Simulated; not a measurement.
# The cost of calculations on C2HNaP2

C2HNaP2 has 6 atoms, and is taken here as neutral and with spin multiplicity 1. A run at the CCSD(T)/def2-SVP level (84 basis functions) took 20 s, on 1 thread of an Intel Xeon at 2.5 GHz (Skylake/Cascade Lake). Every run below took under a minute.

Neighbour distances include: Na–P 2.82 Å, C–P 1.65 to 1.69 Å, Na–C 2.40 to 2.62 Å, C–C 1.32 Å. Single points, computed with an electronic-structure code. Hardware for each run: 1 thread of an Intel Xeon at 2.5 GHz (Skylake/Cascade Lake).

| Method | Basis | Energy (hartree) | Correlation energy (hartree) | HOMO–LUMO gap (eV) | Dipole (D) | Wall time | Notes |
| --- | --- | --- | --- | --- | --- | --- | --- |
| PBE0 | def2-TZVPD (204 functions) | −921.33955 | – | 2.53 | 7.80 | 25 s | also forces |
| MP2 | def2-TZVPP (192 functions) | −920.38313 | −0.77126 | – | – | 20 s | 13 frozen orbitals |
| CCSD(T) | def2-SVP (84 functions) | −919.78274 | −0.55156 | – | – | 20 s | 13 frozen orbitals |

No ratio to PBE0/def2-TZVPD is drawn for MP2/def2-TZVPP or CCSD(T)/def2-SVP, since the runs differ in settings.

The CCSD(T)/def2-SVP run was launched with `dft run input.yaml --threads 1 --pin off --max-ram 2610MiB --events-out events.jsonl --progress --plain --runs-dir runs`.

Each time is the wall time of a single run on a host shared with other jobs, which makes it rough. The times of the program are those of a development build of December 2026. Unless noted, its times include a search for a lower state from other starts. Results belong to these settings; their convergence is not shown here.
